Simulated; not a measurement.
# LiH2: results and run times by method

LiH2 has 3 atoms, and is taken here with a charge of −1 and with spin multiplicity 1. A run at the full CI/aug-cc-pVTZ level (92 basis functions) needed 30 s, on 1 thread of an Intel Xeon at 2.6 GHz. Every run below took under a minute.

Neighbour distances: Li–H 1.73 Å. The geometry need not be a minimum. Single points, run with an electronic-structure code. Each one ran with 1 thread of an Intel Xeon at 2.6 GHz.

| Method | Basis | Energy (hartree) | Correlation energy (hartree) | HOMO–LUMO gap (eV) | Wall time | Notes |
| --- | --- | --- | --- | --- | --- | --- |
| PBE | aug-cc-pVTZ (92 functions) | −8.65454 | – | 1.85 | 0.75 s |  |
| r²SCAN | aug-cc-pVTZ (92 functions) | −8.67592 | – | – | 1.3 s | also forces |
| HF | aug-cc-pVTZ (92 functions) | −8.55799 | – | – | 0.21 s | unrestricted |
| B3LYP | aug-cc-pVTZ (92 functions) | −8.70682 | – | – | 0.75 s |  |
| r²SCANh | aug-cc-pVTZ (92 functions) | −8.67527 | – | – | 1.1 s |  |
| ωB97M-V | aug-cc-pVTZ (92 functions) | −8.66899 | – | 5.24 | 2.9 s | also forces |
| PBE-QIDH | aug-cc-pVTZ (92 functions) | −8.65251 | – | – | 1.1 s | 1 frozen orbital |
| MP2 | cc-pVTZ-DK (58 functions) | −8.61256 | −0.05467 | – | 0.36 s | 1 frozen orbital; scalar-relativistic |
| RPA@PBE | aug-cc-pVTZ (92 functions) | −8.69624 | −0.14290 | – | 1.4 s | 1 frozen orbital |
| MRCISD+Q(2,7) | def2-SVPD (28 functions) | −8.61541 | – | – | 1.8 s | frozen core |
| CCSD(T) | aug-cc-pVTZ (92 functions) | −8.63180 | −0.07381 | – | 3.7 s | 1 frozen orbital; also forces |
| BCCD(T) | aug-cc-pVTZ (92 functions) | −8.63181 | −0.07381 | – | 1.4 s | 1 frozen orbital |
| CCSDT | def2-SVPD (28 functions) | −8.61446 | −0.06638 | – | 0.96 s | 1 frozen orbital; unrestricted |
| CCSDT(Q) | aug-cc-pVTZ (92 functions) | −8.63194 | −0.07394 | – | 12 s | 1 frozen orbital |
| CCSDTQ | 6-31G (13 functions) | −8.58178 | −0.03637 | – | 0.54 s | 1 frozen orbital; also forces |
| full CI | aug-cc-pVTZ (92 functions) | −8.63194 | – | – | 30 s | 1 frozen orbital |

On like hardware and at like settings, BCCD(T)/aug-cc-pVTZ took about 1.3 times as long as r²SCANh/aug-cc-pVTZ, CCSDT(Q)/aug-cc-pVTZ about 10 times and full CI/aug-cc-pVTZ about 26 times. No ratio to r²SCANh/aug-cc-pVTZ is drawn for some of the others, since the runs differ in settings. The highest filled level lies above zero in at least one run, where the extra charge is then held only by the finite basis. CCSDT(Q)/aug-cc-pVTZ lies 0.14 millihartree below CCSD(T)/aug-cc-pVTZ.

The full CI/aug-cc-pVTZ run was launched with `dft run in.yaml --threads 1 --pin off --events-out ev --progress --plain --max-ram 2393MiB`.

Each time is the wall time of a single run on a shared host, where other jobs can slow it. The times of the program are those of a development build of December 2026. Unless noted, its times include a search for a lower state from other starts. Results belong to these settings; their convergence is not shown here.
